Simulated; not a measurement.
# What HF and r²SCAN cost for BSi2H6OF3

BSi2H6OF3 (SMILES [BH3-][O+]([SiH2]F)[SiH](F)F) has 13 atoms, and is taken here as neutral and with spin multiplicity 1. A run at the r²SCAN-D4/def2-SVP level (136 basis functions) needed 3.6 s, on 2 threads of an Arm Neoverse V1. Every run below took under ten seconds.

Neighbour distances include: Si–F 1.58 to 1.60 Å, Si–O 1.63 to 1.66 Å, B–O 1.80 Å, Si–H 1.43 to 1.45 Å. Single points, run with an electronic-structure code. Each one ran with 2 threads of an Arm Neoverse V1.
- r²SCAN-D4 (def2-SVP, 136 functions; no search from other starts): 3.6 s; energy −981.69243 hartree, HOMO–LUMO gap 7.37 eV
- HF (STO-3G, 49 functions): 0.30 s; energy −967.16288 hartree

No ratio is drawn from the two times, since the runs differ in settings.

The r²SCAN-D4/def2-SVP run was launched with `dft run input.yaml --threads 2 --pin off --max-ram 6090MiB --events-out events.jsonl --progress --plain --runs-dir runs`.

Each time is the wall time of a single run on a host shared with other jobs, which makes it rough. The program was a development build of December 2026, and later builds may differ in speed. Unless noted, its times include a search for a lower state from other starts. Results belong to these settings; their convergence is not shown here.
